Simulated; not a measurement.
# C4H6Mg: results and run times by method

C4H6Mg (SMILES [MgH][C]12CC1C2) has 11 atoms, and is taken here as neutral and with spin multiplicity 1. A run at the r²SCAN-D4/def2-SVP level (104 basis functions) finished in 1.7 s, on 2 threads of an Intel Xeon at 2.7 GHz.

Neighbour distances: Mg–C 2.03 Å, C–C 1.48 to 1.51 Å, Mg–H 1.63 Å, C–H 1.08 to 1.09 Å. Single points, run with an electronic-structure code. Hardware for each run: 2 threads of an Intel Xeon at 2.7 GHz.

| Method | Basis | Energy (hartree) | Wall time | Notes |
| --- | --- | --- | --- | --- |
| r²SCAN-D4 | def2-SVP (104 functions) | −355.68874 | 1.7 s | no search from other starts |
| HF | STO-3G (35 functions) | −350.09811 | 0.20 s |  |

No cost ratio is given, since the runs differ in settings.

The r²SCAN-D4/def2-SVP run was launched with `dft run input.yaml --threads 2 --pin off --max-ram 4350MiB --events-out events.jsonl --progress --plain --runs-dir runs`.

Times are wall-clock times, each measured once on a host shared with other jobs, which makes it rough. The times of the program are those of a development build of December 2026. Unless noted, its times include a search for a lower state from other starts. Results belong to these settings; their convergence is not shown here.
